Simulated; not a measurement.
# What PBE and CCSD(T) cost for Li2O

Li2O has 3 atoms, and is taken here with a charge of −1 and with spin multiplicity 4, which need not be its ground state. A run at the CCSD(T)/def2-TZVPPD level (84 basis functions) needed 6.0 s, on 4 threads of an Intel Xeon at 2.5 GHz, building on an earlier run. Every run below took under a minute.

Neighbour distances: Li–O 1.82 Å. Single points, computed with an electronic-structure code. Settings: unrestricted; no search from other starts. Each run used 4 threads of an Intel Xeon at 2.5 GHz.

| Method | Basis | Energy (hartree) | Correlation energy (hartree) | Wall time | Notes |
| --- | --- | --- | --- | --- | --- |
| PBE-D4 | def2-TZVPD (74 functions) | −90.15113 | – | 3.6 s | started from an earlier run |
| revPBE-D4 | def2-TZVPD (74 functions) | −90.25475 | – | 2.5 s | started from an earlier run |
| r²SCAN-D4 | def2-TZVPD (74 functions) | −90.22923 | – | 3.6 s | started from an earlier run |
| HF | STO-3G (15 functions) | −88.51137 | – | 0.86 s |  |
| B3LYP-D4 | def2-TZVPD (74 functions) | −90.29775 | – | 4.8 s | started from an earlier run |
| BHLYP-D4 | def2-TZVPD (74 functions) | −90.24632 | – | 2.4 s | started from an earlier run |
| ωB97M-V | def2-TZVPD (74 functions) | −90.22202 | – | 16 s | started from an earlier run |
| PBE-QIDH | def2-TZVPD (74 functions) | −90.15508 | – | 3.5 s | 1 frozen orbital; started from an earlier run |
| MP2 | def2-TZVPD (74 functions) | −90.08847 | −0.26803 | 1.7 s | 1 frozen orbital; started from an earlier run |
| RPA@PBE | def2-TZVPD (74 functions) | −90.30483 | −0.50126 | 3.0 s | 1 frozen orbital; started from an earlier run |
| CCSD(T) | def2-TZVPPD (84 functions) | −90.11743 | −0.29631 | 6.0 s | 1 frozen orbital; started from an earlier run |

No ratio to PBE-D4/def2-TZVPD is drawn for the higher levels, because of different settings or a start from an earlier run. The highest filled level lies above zero in at least one run, where the extra charge is then held only by the finite basis.

The CCSD(T)/def2-TZVPPD run was launched with `dft run in.yaml --threads 4 --pin off --events-out ev --progress --plain --max-ram 3916MiB`.

Each time is the wall time of a single run on a shared host, where other jobs can slow it. The times of the program are those of a development build of December 2026. The results hold for the settings shown, and need not be converged.
